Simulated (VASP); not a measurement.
# What PBE and r²SCAN cost for BeC

The system is a crystal of composition BeC. A relaxation of cell and atoms at the r²SCAN level (4 atoms, 6×6×6 k mesh) needed 14 min in VASP, with 1 MPI rank on an Intel Xeon.

Starting cell: 4 atoms, space group Cmcm, edges of 3.995, 3.995 and 2.813 Å, angles of 90°, 90° and 138.5°, 7.44 Å³ per atom. Relaxations of cell and atoms, run with VASP 6.6.1. Settings: a 6×6×6 k mesh; no spin polarisation.

| Method | Basis | Relaxed volume (Å³/atom) | Gap (eV) | Wall time | Hardware |
| --- | --- | --- | --- | --- | --- |
| PBE | PAW (Be, C), 600 eV | 6.59 | none | 5.1 min | 1 MPI rank, Intel Xeon Platinum 8259CL (Cascade Lake) |
| r²SCAN | PAW (Be, C), 660 eV | 6.51 | none | 14 min | 1 MPI rank, Intel Xeon |

No cost ratio is given, since the runs differ in hardware and settings. The time of r²SCAN includes a first relaxation with PBE, which took 2.0 min.

Each step of the r²SCAN run was launched with `mpirun -np 1 vasp_std > vasp.out`.

Times are wall-clock times, each measured once on a shared host, where other jobs can slow it. Results belong to these settings; their convergence is not shown here.
